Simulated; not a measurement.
# C8H16N2OTi at 11 levels of theory: results, times and hardware

C8H16N2OTi has 28 atoms, and is taken here as neutral and with spin multiplicity 1. A run at the CCSD(T)/def2-TZVPP level (629 basis functions) needed 2.1 min, on one NVIDIA H100 GPU and 11 threads of an AMD EPYC 7R13 (Zen 3).

Neighbour distances include: Ti–O 1.83 Å, Ti–N 1.90 to 1.91 Å, Ti–C 2.36 to 2.94 Å, C–O 1.39 Å. Single points, computed with an electronic-structure code. Each one ran with one NVIDIA H100 GPU and 11 threads of an AMD EPYC 7R13 (Zen 3).

| Method | Basis | Energy (hartree) | Correlation energy (hartree) | HOMO–LUMO gap (eV) | Dipole (D) | Wall time | Notes |
| --- | --- | --- | --- | --- | --- | --- | --- |
| LDA | def2-TZVPP (629 functions) | −1342.62768 | – | 2.84 | – | 3.7 s |  |
| BLYP-D4 | def2-TZVPP (629 functions) | −1348.87046 | – | 2.91 | – | 4.3 s |  |
| B97M-V | def2-TZVPP (629 functions) | −1348.76139 | – | 3.29 | – | 5.5 s |  |
| r²SCAN-D4 | def2-TZVPP (629 functions) | −1348.69649 | – | 3.21 | 1.26 | 4.8 s | also forces |
| HSE06-D4 | def2-TZVPP (629 functions) | −1348.17947 | – | 4.29 | – | 7.0 s |  |
| PBE0-D4 | def2-TZVPP (629 functions) | −1348.21728 | – | 5.06 | – | 3.8 s |  |
| r²SCAN0-D4 | def2-TZVPP (629 functions) | −1348.59493 | – | 5.28 | – | 4.2 s |  |
| B2PLYP | def2-TZVPP (629 functions) | −1348.40354 | – | – | – | 7.0 s | 16 frozen orbitals |
| MP2 | def2-QZVPP (1200 functions) | −1347.37327 | −2.65137 | – | – | 10 s | 16 frozen orbitals |
| RPA@PBE | def2-TZVPP (629 functions) | −1348.43725 | −3.92764 | – | – | 7.5 s | 16 frozen orbitals |
| CCSD(T) | def2-TZVPP (629 functions) | −1347.34075 | −2.65588 | – | – | 2.1 min | 16 frozen orbitals |

No ratio to LDA/def2-TZVPP is drawn for the higher levels, because of different settings or a GPU on a shared host.

The CCSD(T)/def2-TZVPP run was launched with `dft run in.yaml --threads 11 --pin off --events-out ev --progress --plain --max-ram 174080MiB --backend cuda --devices 0, --max-vram 75GiB`.

Each time is the wall time of a single run on a shared host, where other jobs can slow it. The times of the program are those of a development build of December 2026. Unless noted, its times include a search for a lower state from other starts. The results hold for the settings shown, and need not be converged.
